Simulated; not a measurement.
# What HF and r²SCAN cost for C5H8BrCl

C5H8BrCl (SMILES ClC(Br)C1CCC1) has 15 atoms, and is taken here as neutral and with spin multiplicity 1. A run at the r²SCAN-D4/def2-SVP level (160 basis functions) took 3.3 s, on 4 threads of an Arm Neoverse V1. Every run below took under ten seconds.

Neighbour distances: C–Br 1.95 Å, C–Cl 1.79 Å, C–C 1.51 to 1.54 Å, C–H 1.09 Å. Single points, run with an electronic-structure code. Each run used 4 threads of an Arm Neoverse V1.

| Method | Basis | Energy (hartree) | Wall time | Notes |
| --- | --- | --- | --- | --- |
| r²SCAN-D4 | def2-SVP (160 functions) | −3228.92280 | 3.3 s | no search from other starts |
| HF | STO-3G (60 functions) | −3190.93628 | 0.32 s |  |

No cost ratio is given, since the runs differ in settings.

The r²SCAN-D4/def2-SVP run was launched with `dft run input.yaml --threads 4 --pin off --max-ram 7830MiB --events-out events.jsonl --progress --plain --runs-dir runs`.

Times are wall-clock times, each measured once on a host shared with other jobs, which makes it rough. The program was a development build of December 2026, and later builds may differ in speed. Unless noted, its times include a search for a lower state from other starts. Results belong to these settings; their convergence is not shown here.
